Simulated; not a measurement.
# The cost of calculations on CH8AsB

CH8AsB has 11 atoms, and is taken here as neutral and with spin multiplicity 1. A run at the CCSD(T)/def2-TZVPP level (222 basis functions) took 78 s, on 4 threads of an Arm Neoverse V2. Every run below took under five minutes.

Neighbour distances: B–C 1.56 Å, As–H 1.52 to 1.54 Å, C–H 1.09 to 1.10 Å, B–H 1.20 Å. No bond of normal length joins CH5B and AsH3, which come within 1.90 Å. The geometry need not be a minimum. Single points, computed with an electronic-structure code. Each one ran with 4 threads of an Arm Neoverse V2.

| Method | Basis | Energy (hartree) | Correlation energy (hartree) | HOMO–LUMO gap (eV) | Wall time | Notes |
| --- | --- | --- | --- | --- | --- | --- |
| BLYP-D4 | def2-TZVPP (222 functions) | −2303.63127 | – | – | 1.6 s |  |
| PBE-D4 | def2-TZVPP (222 functions) | −2303.17349 | – | – | 1.5 s |  |
| B97M-V | def2-TZVPP (222 functions) | −2303.22381 | – | – | 7.0 s |  |
| r²SCAN-D4 | def2-TZVPP (222 functions) | −2303.56558 | – | – | 2.9 s |  |
| HF | STO-3G (36 functions) | −2275.66636 | – | – | 0.15 s |  |
| B3LYP-D4 | def2-TZVPP (222 functions) | −2303.69455 | – | – | 1.8 s |  |
| PBE0-D4 | def2-TZVPP (222 functions) | −2303.25983 | – | 7.04 | 2.1 s |  |
| ωB97M-V | def2-TZVPP (222 functions) | −2303.43264 | – | – | 6.5 s |  |
| B2PLYP | def2-TZVPP (222 functions) | −2303.17389 | – | – | 3.6 s | 11 frozen orbitals |
| MP2 | def2-QZVPP (443 functions) | −2302.32568 | −0.88727 | – | 17 s | 11 frozen orbitals |
| RPA@PBE | def2-TZVPP (222 functions) | −2302.36725 | −1.02270 | – | 3.3 s | 11 frozen orbitals |
| CCSD(T) | def2-TZVPP (222 functions) | −2302.04460 | −0.65523 | – | 78 s | 11 frozen orbitals |

On like hardware and at like settings, B2PLYP/def2-TZVPP took about 2.4 times as long as PBE-D4/def2-TZVPP, RPA@PBE/def2-TZVPP about 2.2 times and CCSD(T)/def2-TZVPP about 51 times. No ratio to PBE-D4/def2-TZVPP is drawn for MP2/def2-QZVPP, since the runs differ in settings.

The CCSD(T)/def2-TZVPP run was launched with `dft run in.yaml --threads 4 --pin off --events-out ev --progress --plain --max-ram 9574MiB`.

Times are wall-clock times, each measured once on a host shared with other jobs, which makes it rough. The program was a development build of December 2026, and later builds may differ in speed. Unless noted, its times include a search for a lower state from other starts. The results hold for the settings shown, and need not be converged.
